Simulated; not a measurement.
# Timings for CH6BN3O: PBE and PBE0

CH6BN3O (SMILES NC1(O)NBN1) has 12 atoms, and is taken here as neutral and with spin multiplicity 1. A geometry optimisation at the PBE0-D4/cc-pVDZ level (114 basis functions) needed 97 s, on 2 threads of an Intel Xeon Platinum 8259CL (Cascade Lake). Every run below took under five minutes.

Neighbour distances at the start include: C–O 1.40 Å, C–N 1.42 to 1.45 Å, B–N 1.54 to 1.56 Å, O–H 0.95 Å. Geometry optimisations, run with an electronic-structure code.
- PBE (def2-SVP, 114 functions): 29 s on 2 threads of an Intel Xeon 6975P-C (Granite Rapids); energy −305.50000 hartree, dipole 1.42 D
- PBE0-D4 (cc-pVDZ, 114 functions): 97 s on 2 threads of an Intel Xeon Platinum 8259CL (Cascade Lake); energy −305.76862 hartree, dipole 1.39 D

No ratio is drawn from the two times, since the runs differ in hardware and settings.

The PBE0-D4/cc-pVDZ run was launched with `dft run input.yaml --threads 2 --pin off --max-ram 3072MiB --backend cpu --events-out ev --progress --plain --runs-dir out`.

Each time is the wall time of a single run on a shared host, where other jobs can slow it. The times of the program are those of a development build of December 2026. Unless noted, its times include a search for a lower state from other starts. The results hold for the settings shown, and need not be converged.
